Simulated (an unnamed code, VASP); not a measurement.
The cost of calculations on Be2ZrTe4

The system is a crystal of composition Be2ZrTe4. A relaxation of cell and atoms at the r²SCAN+rVV10 level (7 atoms, 6×6×6 k mesh) finished in 2.4 min in the unnamed code, on 4 threads of an Arm Neoverse V1.

Starting cell: 7 atoms, space group I-42m, edges of 7.312 Å, angles of 134.2°, 134.2° and 66.8°, 28.27 Å³ per atom. Relaxation of cell and atoms, computed with the unnamed code. Further output: fields on a grid. Settings: plane waves to 500 eV with PAW; a 6×6×6 k mesh; no spin polarisation. r²SCAN+rVV10 took 2.4 min on 4 threads of an Arm Neoverse V1. Result: relaxed volume 29.05 Å³/atom, gap 0.81 eV.

The cell is the same as at the start above. Single point with forces and stress, computed with VASP 6.6.1. Settings: plane waves to 600 eV with PAW (Be, Te, Zr_sv); a 6×6×6 k mesh; no spin polarisation; PBEsol. Result: gap 0.49 eV, pressure 0.1 GPa, largest force 0.015 eV/Å.

The r²SCAN+rVV10 run was launched with:
    dft run input.yaml --threads 4 --pin off --max-ram 4608MiB --backend cpu --events-out ev --progress --plain --runs-dir out

Times are wall-clock times, each measured once on a shared host, where other jobs can slow it. The unnamed code was a development build of December 2026, and later builds may differ in speed. Gaps are read on the k mesh, which can miss the band edges. The results hold for the settings shown, and need not be converged.
